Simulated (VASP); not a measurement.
B6Si: results and run times by method

The system is a periodic cell of composition B6Si. A run at the r²SCAN level (7 atoms, 4×5×4 shifted k mesh) finished in 1.9 min in VASP, with 1 MPI rank on an Intel Xeon Platinum 8481C (Sapphire Rapids). Every run below took under five minutes.

Cell: 7 atoms, space group P1, edges of 4.169, 4.012 and 4.141 Å, angles of 89.1°, 92.6° and 91.4°, 9.88 Å³ per atom. Single points with forces and stress, run with VASP 6.6.1. Settings: a 4×5×4 shifted k mesh; no spin polarisation. Each one ran with 1 MPI rank on an Intel Xeon Platinum 8481C (Sapphire Rapids).

Method  Basis                Gap (eV)  Pressure (GPa)  Largest force (eV/Å)  Wall time  Notes
RPBE    PAW (B, Si), 500 eV  0.47      19.4            15.935                51 s       also fields on a grid
r²SCAN  PAW (B, Si), 550 eV  0.53      16.5            16.056                1.9 min

No cost ratio is given, since the runs differ in settings. The forces show that the atoms are well away from equilibrium. The time of r²SCAN includes a first step with PBE, which took 35 s.

Each step of the r²SCAN run was launched with:
    mpirun -np 1 vasp_std > vasp.out

Each time is the wall time of a single run on a shared host, where other jobs can slow it. Gaps are read on the k mesh, which can miss the band edges. Results belong to these settings; their convergence is not shown here.
